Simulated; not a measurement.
# Be3Zn13Se16: results and run times by method

The system is a periodic cell of composition Be3Zn13Se16. A run at the HSE06 level (128 atoms, 1×1×1 k mesh) needed 3.0 min, on one NVIDIA GB200 GPU and 8 threads of an Arm Neoverse V2. Every run below took under five minutes.

Cell: 128 atoms, space group P1, edges of 15.663 Å, angles of 60°, 21.23 Å³ per atom. Single points with forces, populations and analysis of states, computed with an electronic-structure code. Settings: a 1×1×1 k mesh; no spin polarisation. Each one ran with one NVIDIA GB200 GPU and 8 threads of an Arm Neoverse V2.

| Method | Basis | Gap (eV) | Largest force (eV/Å) | Wall time |
| --- | --- | --- | --- | --- |
| r²SCAN | PAW, 500 eV | 2.34 | 0.092 | 12 s |
| HSE06 | PAW, 420 eV | 2.90 | 0.196 | 3.0 min |

No ratio is drawn from the two times, since the runs differ in settings.

The HSE06 run was launched with `dft run in.yaml --threads 8 --pin off --max-ram 118750MiB --runs-dir r --events-out ev --progress --plain --backend cuda --devices 0, --max-vram 170GiB`.

Each time is the wall time of a single run on a host shared with other jobs, which makes it rough. Other jobs may have used the GPU too. The times of the program are those of a development build of December 2026. Gaps are read on the k mesh, which can miss the band edges. Results belong to these settings; their convergence is not shown here.
